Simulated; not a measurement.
Timings for CH6BOS: HF and r²SCAN

CH6BOS (SMILES BO[SH+]C) has 10 atoms, and is taken here with a charge of +1 and with spin multiplicity 1. A geometry optimisation at the r²SCAN-D4/def2-SVP level (90 basis functions) needed 22 s, on 2 threads of an Arm Neoverse V1. Every run below took under five minutes.

Neighbour distances at the start include: S–O 1.62 Å, C–S 1.80 Å, B–O 1.35 Å, S–H 1.38 Å. Geometry optimisation, run with an electronic-structure code. Settings: def2-SVP (90 functions). r²SCAN-D4 took 22 s on 2 threads of an Arm Neoverse V1. Result: energy −539.33589 hartree.

Neighbour distances at the start include: S–O 1.68 Å, C–S 1.80 Å, B–O 1.40 Å, S–H 1.38 Å. Geometry optimisation, run with an electronic-structure code. Settings: def2-TZVP (166 functions). HF took 2.4 min on 1 thread of an Intel Xeon at 2.5 GHz (Skylake/Cascade Lake). Result: energy −538.24936 hartree.

The r²SCAN-D4/def2-SVP run was launched with:
    dft run input.yaml --threads 2 --pin off --max-ram 3072MiB --backend cpu --events-out ev --progress --plain --runs-dir out

Times are wall-clock times, each measured once on a shared host, where other jobs can slow it. The program was a development build of December 2026, and later builds may differ in speed. Unless noted, its times include a search for a lower state from other starts. Results belong to these settings; their convergence is not shown here.
